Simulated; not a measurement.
# C4H4Sn: results and run times by method

C4H4Sn has 9 atoms, and is taken here as neutral and with spin multiplicity 1. A run at the r²SCAN-D4/def2-SVP level (102 basis functions) finished in 2.5 s, on 2 threads of an AMD EPYC 7R43 (Zen 3). Every run below took under ten seconds.

Neighbour distances: Sn–C 2.16 Å, C–C 1.20 to 1.21 Å, Sn–H 1.83 Å, C–H 1.05 to 1.06 Å. No bond of normal length joins C2H2Sn and C2H2, which come within 2.90 Å. Single points, run with an electronic-structure code. Each run used 2 threads of an AMD EPYC 7R43 (Zen 3).
- r²SCAN-D4 (def2-SVP, 102 functions; no search from other starts; core potential): 2.5 s; energy −368.80862 hartree, HOMO–LUMO gap 3.15 eV
- HF (STO-3G, 51 functions): 0.91 s; energy −6114.99672 hartree

No cost ratio is given, since the runs differ in settings.

The r²SCAN-D4/def2-SVP run was launched with `dft run input.yaml --threads 2 --pin off --max-ram 5220MiB --events-out events.jsonl --progress --plain --runs-dir runs`.

Each time is the wall time of a single run on a host shared with other jobs, which makes it rough. The program was a development build of December 2026, and later builds may differ in speed. Unless noted, its times include a search for a lower state from other starts. Results belong to these settings; their convergence is not shown here.
